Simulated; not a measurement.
# Timings for CH3Si2: PBE, CCSD(T) and more

CH3Si2 (SMILES [C+]#[Si][SiH3]) has 6 atoms, and is taken here with a charge of +1 and with spin multiplicity 1. A run at the CCSD(T)/def2-TZVPP level (157 basis functions) took 1.7 min, on 2 threads of an Arm Neoverse V2.

Neighbour distances: Si–Si 2.40 Å, Si–C 1.83 Å, Si–H 1.48 Å. Single points, run with an electronic-structure code. Settings: def2-TZVPP (157 functions). Each run used 2 threads of an Arm Neoverse V2.
- PBE-D4: 6.5 s; energy −618.00225 hartree
- r²SCAN-D4: 11 s; energy −618.26176 hartree
- B3LYP-D4: 10 s; energy −618.40039 hartree
- PBE0-D4: 7.0 s; energy −618.04976 hartree, HOMO–LUMO gap 1.74 eV
- ωB97M-V: 35 s; energy −618.28739 hartree
- CCSD(T) (11 frozen orbitals): 1.7 min; energy −617.37515 hartree, correlation energy −0.40489 hartree

With matching settings and hardware, r²SCAN-D4 took about 1.7 times as long as PBE-D4, ωB97M-V about 5.3 times and CCSD(T) about 16 times.

The CCSD(T) run was launched with `dft run in.yaml --threads 2 --pin off --events-out ev --progress --plain --max-ram 4352MiB`.

Each time is the wall time of a single run on a host shared with other jobs, which makes it rough. The program was a development build of December 2026, and later builds may differ in speed. Unless noted, its times include a search for a lower state from other starts. The results hold for the settings shown, and need not be converged.
